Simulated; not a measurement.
# The cost of calculations on C2H6OSi

C2H6OSi (SMILES C1OC[SiH2]1) has 10 atoms, and is taken here as neutral and with spin multiplicity 1. A run at the CCSD(T)/def2-TZVPP level (219 basis functions) finished in 1.8 min, on 2 threads of an Arm Neoverse V1. Every run below took under five minutes.

Neighbour distances: Si–C 1.89 Å, C–O 1.44 Å, Si–H 1.49 Å, C–H 1.09 to 1.10 Å. Single points, run with an electronic-structure code. Hardware for each run: 2 threads of an Arm Neoverse V1.

| Method | Basis | Energy (hartree) | Correlation energy (hartree) | HOMO–LUMO gap (eV) | Dipole (D) | Wall time | Notes |
| --- | --- | --- | --- | --- | --- | --- | --- |
| BLYP-D4 | def2-TZVPP (219 functions) | −444.51059 | – | 4.82 | – | 2.8 s |  |
| revPBE-D4 | def2-TZVPP (219 functions) | −444.47021 | – | 4.86 | – | 2.9 s |  |
| B97M-V | def2-TZVPP (219 functions) | −444.45870 | – | 5.48 | – | 12 s |  |
| r²SCAN-D4 | def2-TZVPP (219 functions) | −444.44232 | – | 5.48 | 1.33 | 6.5 s | also forces |
| HSE06-D4 | def2-TZVPP (219 functions) | −444.24605 | – | 6.43 | – | 4.3 s |  |
| PBE0-D4 | def2-TZVPP (219 functions) | −444.26133 | – | 7.21 | – | 3.7 s |  |
| ωB97X-V | def2-TZVPP (219 functions) | −444.46412 | – | 11.58 | – | 11 s |  |
| B2PLYP | def2-TZVPP (219 functions) | −444.30888 | – | – | – | 7.0 s | 8 frozen orbitals |
| MP2 | def2-QZVPP (421 functions) | −443.80206 | −0.74623 | – | – | 32 s | 8 frozen orbitals |
| RPA@PBE | def2-TZVPP (219 functions) | −444.15650 | −1.16671 | – | – | 6.5 s | 8 frozen orbitals |
| CCSD(T) | def2-TZVPP (219 functions) | −443.80386 | −0.76440 | – | – | 1.8 min | 8 frozen orbitals |

At the same numerical settings on the same kind of machine, B2PLYP/def2-TZVPP took about 2.5 times as long as BLYP-D4/def2-TZVPP, RPA@PBE/def2-TZVPP about 2.3 times and CCSD(T)/def2-TZVPP about 38 times. No ratio to BLYP-D4/def2-TZVPP is drawn for r²SCAN-D4/def2-TZVPP or MP2/def2-QZVPP, since the runs differ in settings.

The CCSD(T)/def2-TZVPP run was launched with `dft run in.yaml --threads 2 --pin off --events-out ev --progress --plain --max-ram 4352MiB`.

Times are wall-clock times, each measured once on a shared host, where other jobs can slow it. The times of the program are those of a development build of December 2026. Unless noted, its times include a search for a lower state from other starts. The results hold for the settings shown, and need not be converged.
